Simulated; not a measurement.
ZnGe64: results and run times by method

The system is a supercell of composition ZnGe64. A run at the HSE06 level (65 atoms, 1×1×1 shifted k mesh) finished in 2.9 min, on one NVIDIA H100 GPU and 2 threads of an AMD EPYC 7R13 (Zen 3).

Cell: 65 atoms, edges of 11.351 Å, angles of 90°, 22.50 Å³ per atom. Single points with forces, populations and analysis of states, run with an electronic-structure code. Settings: a 1×1×1 shifted k mesh; no spin polarisation; symmetry off. Each run used one NVIDIA H100 GPU and 2 threads of an AMD EPYC 7R13 (Zen 3).

Method  Basis        Gap (eV)  Largest force (eV/Å)  Wall time
LDA     PAW, 420 eV  0.34      0.090                 43 s
PBE     PAW, 420 eV  0.35      0.084                 41 s
r²SCAN  PAW, 500 eV  0.40      0.077                 61 s
HSE06   PAW, 420 eV  –         0.097                 2.9 min

No ratio to PBE is drawn for r²SCAN or HSE06, because of different settings or a GPU on a shared host. At one k point in this cell, the results of HSE06 may be off.

The HSE06 run was launched with:
    dft run in.yaml --threads 2 --pin off --max-ram 30400MiB --runs-dir r --events-out ev --progress --plain --backend cuda --devices 0, --max-vram 18GiB

Times are wall-clock times, each measured once on a host shared with other jobs, which makes it rough. Other jobs may have used the GPU too. The times of the program are those of a development build of December 2026. Gaps lie between the cell's highest filled and lowest empty level on the k mesh. Results belong to these settings; their convergence is not shown here.
